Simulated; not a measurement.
Timings for C3H4Ga: HF and r²SCAN

C3H4Ga (SMILES CC=[C][Ga]) has 8 atoms, and is taken here as neutral and with spin multiplicity 2. A run at the r²SCAN-D4/def2-SVP level (94 basis functions) needed 5.4 s, on 2 threads of an Intel Xeon at 2.5 GHz (Skylake/Cascade Lake).

Neighbour distances: Ga–C 2.06 Å, C–C 1.31 to 1.51 Å, C–H 1.09 Å. Single points, computed with an electronic-structure code. Settings: unrestricted. Each run used 2 threads of an Intel Xeon at 2.5 GHz (Skylake/Cascade Lake).

Method     Basis                    Energy (hartree)  Wall time  Notes
r²SCAN-D4  def2-SVP (94 functions)  −2041.06685       5.4 s      no search from other starts
HF         STO-3G (37 functions)    −2015.43610       16 s

No cost ratio is given, since the runs differ in settings. ⟨S²⟩ of the unrestricted determinant reaches 1.97, against 0.75 for a pure spin state.

The r²SCAN-D4/def2-SVP run was launched with:
    dft run input.yaml --threads 2 --pin off --max-ram 4350MiB --events-out events.jsonl --progress --plain --runs-dir runs

Each time is the wall time of a single run on a shared host, where other jobs can slow it. The program was a development build of December 2026, and later builds may differ in speed. Unless noted, its times include a search for a lower state from other starts. The results hold for the settings shown, and need not be converged.
